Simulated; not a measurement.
# How long does MP2 take for C8H12Br2FeN4?

C8H12Br2FeN4 has 27 atoms, and is taken here with a charge of +1 and with spin multiplicity 4, which need not be its ground state. A run at the MP2/def2-SVP level (323 basis functions) needed 53 s, on 8 threads of an Intel Xeon 6975P-C (Granite Rapids), building on an earlier run. Every run below took under five minutes.

Neighbour distances include: Fe–Br 2.35 to 2.37 Å, Fe–N 1.96 to 2.22 Å, C–N 1.17 Å, C–C 1.45 Å. Single points, run with an electronic-structure code. Settings: unrestricted; no search from other starts; started from an earlier run. Each one ran with 8 threads of an Intel Xeon 6975P-C (Granite Rapids).
- BLYP-D4 (def2-TZVP, 585 functions; density fitting): 12 s; energy −6943.20963 hartree
- PBE-D4 (def2-TZVP, 585 functions; density fitting): 12 s; energy −6941.56285 hartree
- r²SCAN-D4 (def2-TZVP, 585 functions; density fitting): 31 s; energy −6942.85712 hartree
- HF (STO-3G, 126 functions): 16 s; energy −6859.51699 hartree
- PBE0-D4 (def2-TZVP, 585 functions; density fitting): 79 s; energy −6941.74256 hartree
- MP2 (def2-SVP, 323 functions; 35 frozen orbitals): 53 s; energy −6936.16168 hartree, correlation energy −2.46533 hartree

No ratio to PBE-D4/def2-TZVP is drawn for r²SCAN-D4/def2-TZVP, PBE0-D4/def2-TZVP or MP2/def2-SVP, because of different settings or a start from an earlier run. ⟨S²⟩ of the unrestricted determinant reaches 4.73, against 3.75 for a pure spin state.

The MP2/def2-SVP run was launched with `dft run in.yaml --threads 8 --pin off --events-out ev --progress --plain --max-ram 19148MiB`.

Each time is the wall time of a single run on a shared host, where other jobs can slow it. The program was a development build of December 2026, and later builds may differ in speed. Results belong to these settings; their convergence is not shown here.
